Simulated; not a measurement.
# How long does CCSD(T) take for SiH6SO2?

SiH6SO2 has 10 atoms, and is taken here as neutral and with spin multiplicity 1. A run at the CCSD(T)/def2-TZVPP level (230 basis functions) took 60 s, on 4 threads of an Intel Xeon Platinum 8259CL (Cascade Lake). Every run below took under five minutes.

Neighbour distances include: Si–S 2.53 Å, Si–O 1.68 to 1.84 Å, S–H 1.34 Å, Si–H 1.47 to 1.48 Å. The geometry comes from a search for a transition state. Single points, run with an electronic-structure code. Hardware for each run: 4 threads of an Intel Xeon Platinum 8259CL (Cascade Lake).

| Method | Basis | Energy (hartree) | Correlation energy (hartree) | HOMO–LUMO gap (eV) | Wall time | Notes |
| --- | --- | --- | --- | --- | --- | --- |
| BLYP-D4 | def2-TZVPP (230 functions) | −841.85488 | – | – | 2.1 s |  |
| PBE-D4 | def2-TZVPP (230 functions) | −841.40058 | – | – | 2.0 s |  |
| B97M-V | def2-TZVPP (230 functions) | −841.65271 | – | – | 6.0 s |  |
| r²SCAN-D4 | def2-TZVPP (230 functions) | −841.75458 | – | – | 3.2 s |  |
| HF | STO-3G (34 functions) | −829.86425 | – | – | 0.20 s |  |
| B3LYP-D4 | def2-TZVPP (230 functions) | −841.93381 | – | – | 3.0 s |  |
| PBE0-D4 | def2-TZVPP (230 functions) | −841.46071 | – | 6.81 | 3.0 s |  |
| ωB97M-V | def2-TZVPP (230 functions) | −841.77929 | – | – | 7.5 s |  |
| B2PLYP | def2-TZVPP (230 functions) | −841.52994 | – | – | 6.0 s | 12 frozen orbitals |
| MP2 | def2-QZVPP (434 functions) | −840.73063 | −0.89722 | – | 17 s | 12 frozen orbitals |
| RPA@PBE | def2-TZVPP (230 functions) | −841.09320 | −1.34594 | – | 3.6 s | 12 frozen orbitals |
| CCSD(T) | def2-TZVPP (230 functions) | −840.70383 | −0.89862 | – | 60 s | 12 frozen orbitals |

On like hardware and at like settings, B2PLYP/def2-TZVPP took about 3.1 times as long as PBE-D4/def2-TZVPP, RPA@PBE/def2-TZVPP about 1.8 times and CCSD(T)/def2-TZVPP about 30 times. No ratio to PBE-D4/def2-TZVPP is drawn for MP2/def2-QZVPP, since the runs differ in settings.

The CCSD(T)/def2-TZVPP run was launched with `dft run in.yaml --threads 4 --pin off --events-out ev --progress --plain --max-ram 9574MiB`.

Times are wall-clock times, each measured once on a host shared with other jobs, which makes it rough. The times of the program are those of a development build of December 2026. Unless noted, its times include a search for a lower state from other starts. The results hold for the settings shown, and need not be converged.
